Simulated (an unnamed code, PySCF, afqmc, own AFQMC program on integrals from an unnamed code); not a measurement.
# AlN3H6 at 15 levels of theory: results, times and hardware

AlN3H6 (SMILES [NH2][Al]([NH2])[NH2]) has 10 atoms, and is taken here as neutral and with spin multiplicity 1. A run at the CCSD(T)/def2-TZVPP level (219 basis functions) needed 47 s in the unnamed code, on 4 threads of an Arm Neoverse V1.

Neighbour distances: Al–N 1.77 Å, N–H 1.01 Å. Single points, run with the unnamed code. Each run used 4 threads of an Arm Neoverse V1.

| Method | Basis | Energy (hartree) | Correlation energy (hartree) | HOMO–LUMO gap (eV) | Wall time | Notes |
| --- | --- | --- | --- | --- | --- | --- |
| BLYP-D4 | def2-TZVPP (219 functions) | −410.46052 | – | 4.68 | 1.4 s |  |
| revPBE-D4 | def2-TZVPP (219 functions) | −410.40601 | – | 4.83 | 1.3 s |  |
| B97M-V | def2-TZVPP (219 functions) | −410.41295 | – | 5.29 | 4.7 s |  |
| r²SCAN-D4 | def2-TZVPP (219 functions) | −410.38389 | – | 5.68 | 2.9 s | also forces |
| HSE06-D4 | def2-TZVPP (219 functions) | −410.18052 | – | 6.26 | 1.9 s |  |
| LC-ωPBE | def2-TZVPP (219 functions) | −410.32158 | – | 12.03 | 1.6 s |  |
| PBE0-D4 | def2-TZVPP (219 functions) | −410.19571 | – | 7.04 | 1.6 s |  |
| PBE-QIDH | def2-TZVPP (219 functions) | −410.08492 | – | – | 3.1 s | 8 frozen orbitals |
| MP2 | def2-QZVPP (421 functions) | −409.76486 | −0.78017 | – | 11 s | 8 frozen orbitals |
| RPA@PBE | def2-TZVPP (219 functions) | −410.09257 | −1.16404 | – | 3.3 s | 8 frozen orbitals |
| CCSD(T) | def2-TZVPP (219 functions) | −409.74877 | −0.78100 | – | 47 s | 8 frozen orbitals |

On like hardware and at like settings, PBE-QIDH/def2-TZVPP took about 2.3 times as long as BLYP-D4/def2-TZVPP, RPA@PBE/def2-TZVPP about 2.4 times and CCSD(T)/def2-TZVPP about 35 times. No ratio to BLYP-D4/def2-TZVPP is drawn for r²SCAN-D4/def2-TZVPP or MP2/def2-QZVPP, since the runs differ in settings.

Another geometry was used too. Neighbour distances: Al–N 1.78 Å, N–H 1.01 Å. Single point, computed with afqmc (an in-house AFQMC program). Settings: def2-TZVP (166 functions); 24 correlated electrons; integrals made beforehand. AFQMC/CISD (phaseless, with the CISD trial state; statistical error 0.24 millihartree) on one NVIDIA H100 GPU and 2 threads of an AMD EPYC 7R13 (Zen 3). Result: energy −409.72591 hartree.

Neighbour distances at the start: Al–N 1.85 to 1.96 Å, N–H 1.00 to 1.12 Å. Geometry optimisations, run with the unnamed code. Settings: def2-SVP (90 functions).

| Method | Energy (hartree) | Dipole (D) | Wall time | Hardware |
| --- | --- | --- | --- | --- |
| PBE-D4 | −409.85784 | 0.03 | 8.0 s | 4 threads, Arm Neoverse V1 |
| PBE0 | −409.89190 | 0.00 | 9.0 s | 1 × NVIDIA H100 + 1 thread, AMD EPYC 7R13 (Zen 3) |

No cost ratio is given, since the runs differ in hardware and settings.

Neighbour distances: Al–N 1.77 Å, N–H 1.01 Å. Single points, run with PySCF 2.14.0. Settings: def2-TZVPP (219 functions); density fitting. Each run used 2 threads of an Intel Xeon Platinum 8259CL (Cascade Lake).

| Method | Energy (hartree) | Correlation energy (hartree) | HOMO–LUMO gap (eV) | Notes |
| --- | --- | --- | --- | --- |
| PBE-D4 | −410.16162 | – | 4.80 |  |
| r²SCAN-D4 | −410.38401 | – | 5.68 |  |
| ωB97M-V | −410.41848 | – | 10.86 |  |
| PBE-QIDH | −410.08486 | – | – | 8 frozen orbitals |
| MP2 | −409.69436 | −0.72666 | – | 8 frozen orbitals |
| CCSD(T) | −409.74927 | −0.78157 | – | 8 frozen orbitals |

MP2 gives 93 % of the correlation energy of CCSD(T).

The CCSD(T)/def2-TZVPP (unnamed code) run was launched with `dft run in.yaml --threads 4 --pin off --events-out ev --progress --plain --max-ram 10444MiB`.

Times are wall-clock times, each measured once on a host shared with other jobs, which makes it rough. Other jobs may have used the GPU too. The times of the unnamed code are those of a development build of December 2026. Unless noted, its times include a search for a lower state from other starts. Results belong to these settings; their convergence is not shown here.
